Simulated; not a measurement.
# Timings for CH9FOSi3: r²SCAN, CCSD(T) and more

CH9FOSi3 (SMILES CO[Si](F)([SiH3])[SiH3]) has 15 atoms, and is taken here as neutral and with spin multiplicity 1. A run at the CCSD(T)/def2-SVP level (141 basis functions) finished in 23 s, on 2 threads of an Intel Xeon Platinum 8488C (Sapphire Rapids). Every run below took under five minutes.

Neighbour distances include: Si–Si 2.35 to 2.36 Å, Si–F 1.64 Å, Si–O 1.66 Å, C–O 1.41 Å. Single points, computed with an electronic-structure code. Each one ran with 2 threads of an Intel Xeon Platinum 8488C (Sapphire Rapids).
- MP2 (def2-TZVPP, 345 functions; 18 frozen orbitals): 12 s; energy −1085.45863 hartree, correlation energy −1.03141 hartree
- CCSD(T) (def2-SVP, 141 functions; 18 frozen orbitals): 23 s; energy −1084.74785 hartree, correlation energy −0.90476 hartree

No cost ratio is given, since the runs differ in settings.

Neighbour distances at the start include: Si–Si 2.22 Å, Si–F 1.59 Å, Si–O 1.68 Å, C–O 1.42 Å. Geometry optimisation, run with an electronic-structure code. Settings: 6-31G (84 functions). B3LYP took 2.5 min on 1 thread of an Arm Neoverse V2. Result: energy −1086.99403 hartree, dipole 1.92 D.

Another geometry was used too. Neighbour distances include: Si–Si 2.30 to 2.32 Å, Si–F 1.64 Å, Si–O 1.63 Å, C–O 1.40 Å. Single point, run with an electronic-structure code. Settings: def2-SVP (141 functions); no search from other starts. r²SCAN-D4 took 2.0 s on 2 threads of an Intel Xeon Platinum 8488C (Sapphire Rapids). Result: energy −1086.50620 hartree, HOMO–LUMO gap 5.26 eV.

The CCSD(T)/def2-SVP run was launched with `dft run input.yaml --threads 2 --pin off --max-ram 5220MiB --events-out events.jsonl --progress --plain --runs-dir runs`.

Each time is the wall time of a single run on a host shared with other jobs, which makes it rough. The program was a development build of December 2026, and later builds may differ in speed. Unless noted, its times include a search for a lower state from other starts. The results hold for the settings shown, and need not be converged.
